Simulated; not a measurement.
# Timings for Mg2SeS: PBE, G₀W₀@PBE and more

The system is a crystal of composition Mg2SeS. A run at the G₀W₀@PBE level (4 atoms, 4×4×4 k mesh) needed 9.3 min, on 2 threads of an Arm Neoverse V1.

Cell: 4 atoms, space group R3m, edges of 7.114 Å, angles of 33.5°, 24.44 Å³ per atom. Single points, run with an electronic-structure code. Settings: no spin polarisation.

| Method | Basis | k mesh | Gap (eV) | Pressure (GPa) | Largest force (eV/Å) | Wall time | Hardware | Notes |
| --- | --- | --- | --- | --- | --- | --- | --- | --- |
| PBE | PAW, 420 eV | 8×8×8 | 2.75 | 1.1 | 0.034 | 12 s | 2 threads, Arm Neoverse V1 | also forces, stress and bands on a path |
| r²SCAN | PAW, 500 eV | 6×6×6 | 3.41 | 0.0 | 0.000 | 11 s | 2 threads, Arm Neoverse V1 | also forces and stress |
| HSE06 | PAW, 420 eV | 4×4×4 | 3.73 | 0.1 | 0.017 | 52 s | 4 threads, Arm Neoverse V1 | also forces, stress and bands on a path |
| G₀W₀@HSE06 | PAW, 420 eV | 4×4×4 | 4.76 | – | – | 14 min | 2 threads, Arm Neoverse V1 | 367 empty bands; screening to 140 eV; contour deformation |
| G₀W₀@LDA | PAW, 420 eV | 4×4×4 | 4.10 | – | – | 11 min | 2 threads, Arm Neoverse V1 | 367 empty bands; screening to 140 eV; contour deformation |
| G₀W₀@PBE | PAW, 420 eV | 4×4×4 | 4.27 | – | – | 9.3 min | 2 threads, Arm Neoverse V1 | 367 empty bands; screening to 140 eV; contour deformation |

No ratio to PBE is drawn for the higher levels, since the runs differ in hardware or settings. The 4.76 eV of G₀W₀@HSE06 is a quasiparticle gap; its starting point has 3.73 eV.

Starting cell: 4 atoms, space group R3m, edges of 7.166 Å, angles of 33.5°, 24.95 Å³ per atom. Relaxation of cell and atoms, run with an electronic-structure code. Settings: plane waves to 500 eV with PAW; a 6×6×6 k mesh; no spin polarisation. r²SCAN took 41 s on 2 threads of an Arm Neoverse V1. Result: relaxed volume 24.44 Å³/atom, gap 3.41 eV.

The G₀W₀@PBE run was launched with `dft run input.yaml --threads 2 --pin off --max-ram 3686MiB --backend cpu --events-out ev --progress --plain --runs-dir out`.

Times are wall-clock times, each measured once on a host shared with other jobs, which makes it rough. The times of the program are those of a development build of December 2026. Gaps are read on the k mesh, which can miss the band edges. The results hold for the settings shown, and need not be converged.
